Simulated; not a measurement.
# Timings for BaMg2Te3: PBE and r²SCAN

The system is a crystal of composition BaMg2Te3. A run at the r²SCAN level (6 atoms, 8×8×8 k mesh) finished in 31 s, on 2 threads of an Arm Neoverse V2. Every run below took under a minute.

Cell: 6 atoms, space group I4/mmm, edges of 9.787 Å, angles of 152.5°, 152.5° and 39.3°, 33.22 Å³ per atom. Single points with forces, stress and bands on a path, run with an electronic-structure code. Settings: an 8×8×8 k mesh; no spin polarisation. Hardware for each run: 2 threads of an Arm Neoverse V2.
- PBE (plane waves to 420 eV with PAW): 14 s; gap 0.91 eV, pressure 0.3 GPa, largest force 0.050 eV/Å
- r²SCAN (plane waves to 500 eV with PAW): 31 s; gap 1.57 eV, pressure 0.0 GPa, largest force 0.001 eV/Å

No cost ratio is given, since the runs differ in settings.

The r²SCAN run was launched with `dft run input.yaml --threads 2 --pin off --max-ram 3686MiB --backend cpu --events-out ev --progress --plain --runs-dir out`.

Times are wall-clock times, each measured once on a host shared with other jobs, which makes it rough. The program was a development build of December 2026, and later builds may differ in speed. Gaps are read on the k mesh, which can miss the band edges. Results belong to these settings; their convergence is not shown here.
